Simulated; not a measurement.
# Timings for Be2S2: PBE, CCSD(T) and more

Be2S2 has 4 atoms, and is taken here as neutral and with spin multiplicity 5, which need not be its ground state. A run at the CCSD(T)/def2-TZVPP level (122 basis functions) needed 8.0 s, on 2 threads of an Arm Neoverse V2, building on an earlier run.

Neighbour distances: S–S 2.62 Å, Be–S 2.07 Å. Single points, run with an electronic-structure code. Settings: unrestricted; no search from other starts. Each run used 2 threads of an Arm Neoverse V2.

| Method | Basis | Energy (hartree) | Correlation energy (hartree) | Wall time | Notes |
| --- | --- | --- | --- | --- | --- |
| PBE-D4 | def2-TZVP (112 functions) | −825.43017 | – | 1.6 s | started from an earlier run |
| revPBE-D4 | def2-TZVP (112 functions) | −825.69204 | – | 1.6 s | started from an earlier run |
| r²SCAN-D4 | def2-TZVP (112 functions) | −825.76052 | – | 3.7 s | started from an earlier run |
| HF | def2-TZVP (112 functions) | −824.31487 | – | 3.2 s | started from an earlier run |
| B3LYP-D4 | 6-31G (44 functions) | −825.76609 | – | 0.85 s |  |
| BHLYP-D4 | def2-TZVP (112 functions) | −825.80854 | – | 4.3 s | started from an earlier run |
| LC-ωPBE | def2-TZVP (112 functions) | −825.53258 | – | 4.5 s | started from an earlier run |
| B2PLYP | def2-TZVP (112 functions) | −825.54124 | – | 3.2 s | 10 frozen orbitals; started from an earlier run |
| MP2 | def2-TZVP (112 functions) | −824.72300 | −0.40813 | 2.0 s | 10 frozen orbitals; started from an earlier run |
| RPA@PBE | def2-TZVP (112 functions) | −825.05761 | −0.78784 | 2.1 s | 10 frozen orbitals; started from an earlier run |
| CCSD(T) | def2-TZVPP (122 functions) | −824.80627 | −0.49131 | 8.0 s | 10 frozen orbitals; started from an earlier run |

No ratio to PBE-D4/def2-TZVP is drawn for the higher levels, because of different settings or a start from an earlier run. The T1 diagnostic reaches 0.057, so coupled cluster is less dependable here than usual.

The CCSD(T)/def2-TZVPP run was launched with `dft run in.yaml --threads 2 --pin off --events-out ev --progress --plain --max-ram 4352MiB`.

Each time is the wall time of a single run on a host shared with other jobs, which makes it rough. The program was a development build of December 2026, and later builds may differ in speed. Results belong to these settings; their convergence is not shown here.
